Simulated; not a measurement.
How long does RPA@PBE take for Pt4?

Pt4 has 4 atoms, and is taken here with a charge of +1 and with spin multiplicity 4, which need not be its ground state. A run at the RPA@PBE/def2-TZVP level (160 basis functions) needed 11 s, on 4 threads of an Arm Neoverse V1, building on an earlier run. Every run below took under five minutes.

Neighbour distances: Pt–Pt 2.61 Å. Single points, computed with an electronic-structure code. Settings: def2-TZVP (160 functions); unrestricted; no search from other starts; core potential; started from an earlier run. Hardware for each run: 4 threads of an Arm Neoverse V1.

Method     Energy (hartree)  Correlation energy (hartree)  Wall time  Notes
BLYP-D4    −477.13368        –                             5.5 s
PBE-D4     −477.35611        –                             5.5 s
r²SCAN-D4  −477.36595        –                             12 s
HSE06-D4   −477.11332        –                             8.0 s
PBE0-D4    −477.11343        –                             8.5 s
ωB97M-V    −476.75021        –                             1.8 min
B2PLYP     −476.38750        –                             14 s       no frozen orbitals
MP2        −475.14630        −1.69171                      19 s       no frozen orbitals
RPA@PBE    −475.57146        −2.24497                      11 s       no frozen orbitals

No ratio to PBE-D4 is drawn for the higher levels, because of a start from an earlier run. ⟨S²⟩ of the unrestricted determinant reaches 4.15, against 3.75 for a pure spin state.

The RPA@PBE run was launched with:
    dft run in.yaml --threads 4 --pin off --events-out ev --progress --plain --max-ram 3916MiB

Times are wall-clock times, each measured once on a shared host, where other jobs can slow it. The program was a development build of December 2026, and later builds may differ in speed. Results belong to these settings; their convergence is not shown here.
